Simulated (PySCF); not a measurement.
# Timings for CH3AlF2O: RPA@PBE and G₀W₀@PBE0

The system is CH3AlF2O in a periodic box. A run at the G₀W₀@PBE0 level (8 atoms, 1×1×1 k mesh) took 42 s in PySCF, on 2 threads of an Intel Xeon at 2.7 GHz, building on an earlier run. Every run below took under a minute.

Cell: 8 atoms, edges of 12.000, 14.000 and 13.000 Å, angles of 90°. Single points, computed with PySCF 2.14.0. Settings: Gaussian basis 6-31g* (all-electron); a 1×1×1 k mesh; no spin polarisation; integrals read from an earlier run. Hardware for each run: 2 threads of an Intel Xeon at 2.7 GHz.

| Method | Gap (eV) | Correlation energy (eV/atom) | Wall time | Notes |
| --- | --- | --- | --- | --- |
| RPA@PBE | – | −3.546 | 52 s | 9 frozen bands; time includes a second solve with a finite-size correction |
| G₀W₀@PBE0 | 12.01 | – | 42 s | 9 frozen bands |

No cost ratio is given, because of a start from an earlier run. The 12.01 eV of G₀W₀@PBE0 is a quasiparticle gap; its starting point has 7.80 eV.

The G₀W₀@PBE0 run was launched with `OMP_NUM_THREADS=2 python -u run.py > log`.

Times are wall-clock times, each measured once on a shared host, where other jobs can slow it. Gaps lie between the cell's highest filled and lowest empty level on the k mesh. The results hold for the settings shown, and need not be converged.
